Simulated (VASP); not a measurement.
# How long does r²SCAN take for EuOI?

The system is a crystal of composition EuOI. A run at the r²SCAN level (6 atoms, 6×6×3 k mesh) finished in 86 min in VASP, with 1 MPI rank on an Intel Xeon (Emerald Rapids).

Cell: 6 atoms, space group P4/nmm, edges of 3.993, 3.993 and 9.186 Å, angles of 90°, 24.41 Å³ per atom. Single points with forces, stress and populations, run with VASP 6.6.1. Settings: spin-polarised.
- PBE (plane waves to 520 eV with PAW (Eu, I, O); 7×7×3 mesh): 11 min with 1 MPI rank on an Intel Xeon Platinum 8488C (Sapphire Rapids); no gap, pressure 3.5 GPa, largest force 0.475 eV/Å, net moment 12.00 μB
- r²SCAN (plane waves to 800 eV with PAW (Eu, I, O); 6×6×3 mesh; also field gradients): 86 min with 1 MPI rank on an Intel Xeon (Emerald Rapids); no gap, pressure 2.5 GPa, largest force 0.496 eV/Å, net moment 12.00 μB

No cost ratio is given, since the runs differ in hardware and settings. The time of r²SCAN includes a first step with PBE, which took 27 min. A busy host probably lengthened the run of PBE.

Each step of the r²SCAN run was launched with `mpirun -np 1 vasp_std > vasp.out`.

Each time is the wall time of a single run on a shared host, where other jobs can slow it. The results hold for the settings shown, and need not be converged.
